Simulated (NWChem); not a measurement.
# What PBE0 and MP2 cost for CH5BOSi

CH5BOSi has 9 atoms, and is taken here as neutral and with spin multiplicity 1. A run at the MP2/3-21G level (50 basis functions) took 2.8 s in NWChem, on 1 thread of an Intel Xeon Platinum 8488C (Sapphire Rapids). Every run below took under a minute.

Neighbour distances: B–Si 2.01 Å, C–O 1.12 Å, Si–H 1.49 Å, B–H 1.19 to 1.20 Å. No bond of normal length joins BSiH5 and CO, which come within 2.33 Å. Single point, run with NWChem 7.3.0. Settings: pcseg-1 (85 functions). PBE0 took 10 s on 1 thread of an Intel Xeon Platinum 8559C (Emerald Rapids). Result: energy −430.26367 hartree, dipole 0.50 D.

Another geometry was used too. Neighbour distances: B–Si 2.01 Å, C–O 1.12 Å, Si–H 1.49 Å, B–H 1.19 to 1.20 Å. No bond of normal length joins CO and BSiH5, which come within 2.34 Å. Single point, computed with NWChem 7.3.0. Settings: 3-21G (50 functions). MP2 (8 frozen orbitals) took 2.8 s on 1 thread of an Intel Xeon Platinum 8488C (Sapphire Rapids). Result: energy −427.18648 hartree, correlation energy −0.31937 hartree.

The MP2/3-21G run was launched with `nwchem test.nw > test.out`.

Times are wall-clock times, each measured once on a host shared with other jobs, which makes it rough. The results hold for the settings shown, and need not be converged.
